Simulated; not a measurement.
# What r²SCAN and PBE0 cost for CH4GaLiO

CH4GaLiO (SMILES [Li][O][GaH][CH3]) has 8 atoms, and is taken here as neutral and with spin multiplicity 3, which need not be its ground state. A run at the PBE0/def2-TZVPD level (184 basis functions) took 27 s, on 2 threads of an Arm Neoverse V1. Every run below took under a minute.

Neighbour distances include: Ga–O 1.77 Å, Ga–C 1.99 Å, Li–O 1.63 Å, Ga–H 1.60 Å. Single point, run with an electronic-structure code. Settings: def2-TZVPD (184 functions); unrestricted. PBE0 took 27 s on 2 threads of an Arm Neoverse V1. Result: energy −2047.67149 hartree.

Another geometry was used too. Neighbour distances include: Ga–O 1.75 Å, Ga–C 1.98 Å, Li–O 1.62 Å, Ga–H 1.58 Å. Single point, computed with an electronic-structure code. Settings: def2-SVP (89 functions); unrestricted; no search from other starts. r²SCAN-D4 took 4.5 s on 2 threads of an Arm Neoverse V1. Result: energy −2047.61397 hartree.

The PBE0/def2-TZVPD run was launched with `dft run input.yaml --threads 2 --pin off --max-ram 4350MiB --events-out events.jsonl --progress --plain --runs-dir runs`.

Times are wall-clock times, each measured once on a shared host, where other jobs can slow it. The times of the program are those of a development build of December 2026. Unless noted, its times include a search for a lower state from other starts. Results belong to these settings; their convergence is not shown here.
